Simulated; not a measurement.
# The cost of calculations on ZrO2

The system is a periodic cell of composition ZrO2. A run at the r²SCAN level (24 atoms, 2×7×5 k mesh) took 51 s, on 1 thread of an AMD EPYC 9R45 (Zen 5). Every run below took under a minute.

Cell: 24 atoms, space group Pnma, edges of 20.084, 3.287 and 5.048 Å, angles of 90°, 13.89 Å³ per atom. Single points with forces, stress, populations and field gradients, computed with an electronic-structure code. Settings: a 2×7×5 k mesh; no spin polarisation. Each run used 1 thread of an AMD EPYC 9R45 (Zen 5).

| Method | Basis | Gap (eV) | Pressure (GPa) | Largest force (eV/Å) | Wall time |
| --- | --- | --- | --- | --- | --- |
| PBE | PAW, 420 eV | 3.68 | −4.4 | 0.404 | 27 s |
| r²SCAN | PAW, 500 eV | 4.17 | −7.5 | 0.594 | 51 s |

No cost ratio is given, since the runs differ in settings.

The r²SCAN run was launched with `dft run input.yaml --threads 1 --pin off --max-ram 3072MiB --backend cpu --events-out ev --progress --plain --runs-dir out`.

Each time is the wall time of a single run on a shared host, where other jobs can slow it. The times of the program are those of a development build of December 2026. Gaps are read on the k mesh, which can miss the band edges. Results belong to these settings; their convergence is not shown here.
